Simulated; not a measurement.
# NaS at 10 levels of theory: results, times and hardware

NaS has 2 atoms, and is taken here with a charge of +1 and with spin multiplicity 1. A run at the CCSD(T)/def2-QZVPP level (128 basis functions) took 9.5 s, on 1 thread of an Arm Neoverse V1. Every run below took under a minute.

Neighbour distances: Na–S 2.86 Å. Single points, computed with an electronic-structure code. Each one ran with 1 thread of an Arm Neoverse V1.

| Method | Basis | Energy (hartree) | Correlation energy (hartree) | Wall time | Notes |
| --- | --- | --- | --- | --- | --- |
| PBE | cc-pVDZ (36 functions) | −559.90039 | – | 11 s | unrestricted |
| r²SCAN | cc-pVDZ (36 functions) | −560.13726 | – | 29 s | unrestricted |
| HF | cc-pVDZ (36 functions) | −559.16534 | – | 0.81 s | unrestricted |
| B3LYP | cc-pVDZ (36 functions) | −560.22486 | – | 11 s | unrestricted |
| PBE0 | cc-pVDZ (36 functions) | −559.95338 | – | 6.0 s | unrestricted |
| ωB97M-V | cc-pVDZ (36 functions) | −560.15721 | – | 22 s | unrestricted |
| B2PLYP | cc-pVDZ (36 functions) | −559.94480 | – | 7.5 s | 10 frozen orbitals; unrestricted |
| RPA@PBE | cc-pVDZ (36 functions) | −559.32989 | −0.17344 | 16 s | 10 frozen orbitals; unrestricted |
| CCSD(T) | cc-pVDZ (36 functions) | −559.23517 | −0.13400 | 0.79 s | 10 frozen orbitals |
| CCSD(T) | def2-QZVPP (128 functions) | −559.31244 | −0.18978 | 9.5 s | 10 frozen orbitals |
| full CI | cc-pVDZ (36 functions) | −559.24166 | – | 13 s | 10 frozen orbitals |

No ratio to PBE/cc-pVDZ is drawn for the higher levels, because of different settings or searches for a lower state. ⟨S²⟩ of the unrestricted determinant reaches 1.02, against 0.00 for a pure spin state.

The CCSD(T)/def2-QZVPP run was launched with `dft run in.yaml --threads 1 --pin off --events-out ev --progress --plain --max-ram 2393MiB`.

Times are wall-clock times, each measured once on a shared host, where other jobs can slow it. The times of the program are those of a development build of December 2026. Unless noted, its times include a search for a lower state from other starts. The results hold for the settings shown, and need not be converged.
